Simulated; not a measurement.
CH4BClN2 at 11 levels of theory: results, times and hardware

CH4BClN2 (SMILES N=C(Cl)BN) has 9 atoms, and is taken here as neutral and with spin multiplicity 1. A run at the CCSD(T)/def2-TZVPP level (222 basis functions) finished in 2.9 min, on 2 threads of an Arm Neoverse V1.

Neighbour distances include: C–Cl 1.80 Å, C–N 1.25 Å, B–N 1.38 Å, B–C 1.58 Å. Single points, run with an electronic-structure code. Each one ran with 2 threads of an Arm Neoverse V1.

Method      Basis                       Energy (hartree)  Correlation energy (hartree)  HOMO–LUMO gap (eV)  Dipole (D)  Wall time  Notes
LDA         def2-TZVPP (222 functions)  −632.16649        –                             3.96                –           1.8 s
BLYP-D4     def2-TZVPP (222 functions)  −635.14652        –                             4.13                –           3.2 s
B97M-V      def2-TZVPP (222 functions)  −635.06387        –                             4.84                –           15 s
r²SCAN      def2-TZVPP (222 functions)  −635.05913        –                             –                   2.20        8.0 s      also forces
HSE06-D4    def2-TZVPP (222 functions)  −634.81578        –                             5.75                –           6.0 s
PBE0-D4     def2-TZVPP (222 functions)  −634.83327        –                             6.54                –           4.6 s
r²SCAN0-D4  def2-TZVPP (222 functions)  −635.03272        –                             6.85                –           8.5 s
B2PLYP      def2-TZVPP (222 functions)  −634.91606        –                             –                   –           9.5 s      9 frozen orbitals
MP2         def2-QZVPP (418 functions)  −634.34293        −0.92476                      –                   –           34 s       9 frozen orbitals
RPA@PBE     def2-TZVPP (222 functions)  −634.73013        −1.38866                      –                   –           8.0 s      9 frozen orbitals
CCSD(T)     def2-TZVPP (222 functions)  −634.33460        −0.93700                      –                   –           2.9 min    9 frozen orbitals

With matching settings and hardware, B2PLYP/def2-TZVPP took about 5.3 times as long as LDA/def2-TZVPP, RPA@PBE/def2-TZVPP about 4.5 times and CCSD(T)/def2-TZVPP about 96 times. No ratio to LDA/def2-TZVPP is drawn for r²SCAN/def2-TZVPP or MP2/def2-QZVPP, since the runs differ in settings.

The CCSD(T)/def2-TZVPP run was launched with:
    dft run in.yaml --threads 2 --pin off --events-out ev --progress --plain --max-ram 4352MiB

Times are wall-clock times, each measured once on a host shared with other jobs, which makes it rough. The program was a development build of December 2026, and later builds may differ in speed. Unless noted, its times include a search for a lower state from other starts. The results hold for the settings shown, and need not be converged.
